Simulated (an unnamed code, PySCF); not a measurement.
# CH2Cl2 at 7 levels of theory: results, times and hardware

CH2Cl2 has 5 atoms, and is taken here with a charge of −1 and with spin multiplicity 2.

Neighbour distances: C–Cl 1.77 Å, C–H 1.10 Å. Single points, run with PySCF 2.14.0 (with in-house routines). Settings: ma-def2-TZVP (129 functions); unrestricted; density fitting. Each one ran with 1 thread of an Arm Neoverse V1.

| Method | Energy (hartree) | Wall time |
| --- | --- | --- |
| LDA | −956.39673 | 5.4 s |
| BP86-D3(BJ) | −959.82353 | 7.0 s |
| TPSS-D3(BJ) | −959.77567 | 19 s |
| B97-2 | −959.77191 | 5.6 s |
| LC-ωPBE | −959.43927 | 8.9 s |
| PBE0-D3(BJ) | −959.37387 | 6.2 s |

With matching settings and hardware, PBE0-D3(BJ) took about 1.2 times as long as LDA. No ratio to LDA is drawn for TPSS-D3(BJ), since the runs differ in settings. The highest filled level lies above zero in at least one run, where the extra charge is then held only by the finite basis.

Another geometry was used too. Neighbour distances: C–Cl 1.76 Å, C–H 1.09 Å. Single point, run with the unnamed code. Settings: cc-pVDZ (60 functions); unrestricted; CCSD(T) (11 frozen orbitals) on 1 thread of an Arm Neoverse V1. Result: energy −958.38012 hartree, correlation energy −0.47426 hartree.

The CCSD(T)/cc-pVDZ run was launched with `dft run job.yaml --threads 1 --pin off --max-ram 3480MiB --events-out events.jsonl --progress --plain --runs-dir runs`.

Each time is the wall time of a single run on a shared host, where other jobs can slow it. The unnamed code was a development build of December 2026. Results belong to these settings; their convergence is not shown here.
